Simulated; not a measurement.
# C5H7F3Si at 3 levels of theory: results, times and hardware

C5H7F3Si (SMILES C#CC[SiH](C)C(F)(F)F) has 16 atoms, and is taken here as neutral and with spin multiplicity 1. A run at the CCSD(T)/def2-SVP level (165 basis functions) needed 6.3 min, on 2 threads of an AMD EPYC (Zen 3). Every run below took under ten minutes.

Neighbour distances include: Si–C 1.87 to 1.94 Å, C–F 1.36 to 1.37 Å, C–C 1.22 to 1.45 Å, Si–H 1.50 Å. Single points, run with an electronic-structure code. Each one ran with 2 threads of an AMD EPYC (Zen 3).
- MP2 (def2-TZVPP, 388 functions; 13 frozen orbitals): 81 s; energy −782.51009 hartree, correlation energy −1.67268 hartree
- CCSD(T) (def2-SVP, 165 functions; 13 frozen orbitals): 6.3 min; energy −781.55457 hartree, correlation energy −1.41227 hartree

No cost ratio is given, since the runs differ in settings.

Another geometry was used too. Neighbour distances include: Si–C 1.89 to 1.96 Å, C–F 1.35 Å, C–C 1.20 to 1.44 Å, Si–H 1.47 Å. Single point, run with an electronic-structure code. Settings: def2-SVP (165 functions); no search from other starts. r²SCAN-D4 took 10 s on 2 threads of an AMD EPYC (Zen 3). Result: energy −782.98423 hartree, HOMO–LUMO gap 6.85 eV.

The CCSD(T)/def2-SVP run was launched with `dft run input.yaml --threads 2 --pin off --max-ram 5220MiB --events-out events.jsonl --progress --plain --runs-dir runs`.

Each time is the wall time of a single run on a host shared with other jobs, which makes it rough. The times of the program are those of a development build of December 2026. Unless noted, its times include a search for a lower state from other starts. The results hold for the settings shown, and need not be converged.
